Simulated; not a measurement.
CH2InO at 6 levels of theory: results, times and hardware

CH2InO has 5 atoms, and is taken here as neutral and with spin multiplicity 2. A run at the CCSD(T)/def2-TZVPP level (140 basis functions) took 2.0 min, on 2 threads of an Arm Neoverse V2.

Neighbour distances: In–C 2.20 Å, C–O 1.29 Å, In–H 1.78 Å, O–H 0.97 Å. Single points, computed with an electronic-structure code. Settings: def2-TZVPP (140 functions); unrestricted; core potential. Each run used 2 threads of an Arm Neoverse V2.

Method     Energy (hartree)  Correlation energy (hartree)  Wall time  Notes
PBE-D4     −304.45742        –                             3.7 s
r²SCAN-D4  −304.59018        –                             7.5 s
B3LYP-D4   −304.65249        –                             4.8 s
PBE0-D4    −304.44684        –                             5.5 s
ωB97M-V    −304.47384        –                             33 s
CCSD(T)    −303.70328        −0.67179                      2.0 min    6 frozen orbitals

No ratio to PBE-D4 is drawn for the higher levels, because of different settings or searches for a lower state. ⟨S²⟩ of the unrestricted determinant reaches 1.49, against 0.75 for a pure spin state. The T1 diagnostic reaches 0.050, so coupled cluster is less dependable here than usual.

The CCSD(T) run was launched with:
    dft run in.yaml --threads 2 --pin off --events-out ev --progress --plain --max-ram 4352MiB

Each time is the wall time of a single run on a host shared with other jobs, which makes it rough. The program was a development build of December 2026, and later builds may differ in speed. Unless noted, its times include a search for a lower state from other starts. The results hold for the settings shown, and need not be converged.
